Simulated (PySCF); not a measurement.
# C2H12BP2: results and run times by method

C2H12BP2 (SMILES C[PH+](C)[BH2-][PH3+]) has 17 atoms, and is taken here with a charge of +1 and with spin multiplicity 1. An NMR calculation at the PBE0/pcSseg-1 level (159 basis functions) needed 19 s in PySCF, on 1 thread of an Intel Xeon Platinum 8488C (Sapphire Rapids). Every run below took under a minute.

Neighbour distances include: C–P 1.81 to 1.82 Å, B–P 1.92 to 1.93 Å, P–H 1.37 to 1.39 Å, C–H 1.09 Å. NMR calculations with field gradients, computed with PySCF 2.14.0 (with in-house routines). Settings: density fitting. Each one ran with 1 thread of an Intel Xeon Platinum 8488C (Sapphire Rapids).

| Method | Basis | Mean C shielding (ppm) | Mean H shielding (ppm) | HOMO–LUMO gap (eV) | Wall time | Notes |
| --- | --- | --- | --- | --- | --- | --- |
| BP86 | cc-pVDZ (138 functions) | 186.2 | 29.03 | 7.21 | 21 s | continuum solvent, cyclohexane |
| PBE0 | pcSseg-1 (159 functions) | 178.7 | 28.98 | 9.21 | 19 s |  |

No cost ratio is given, since the runs differ in settings.

Each time is the wall time of a single run on a shared host, where other jobs can slow it. Results belong to these settings; their convergence is not shown here.
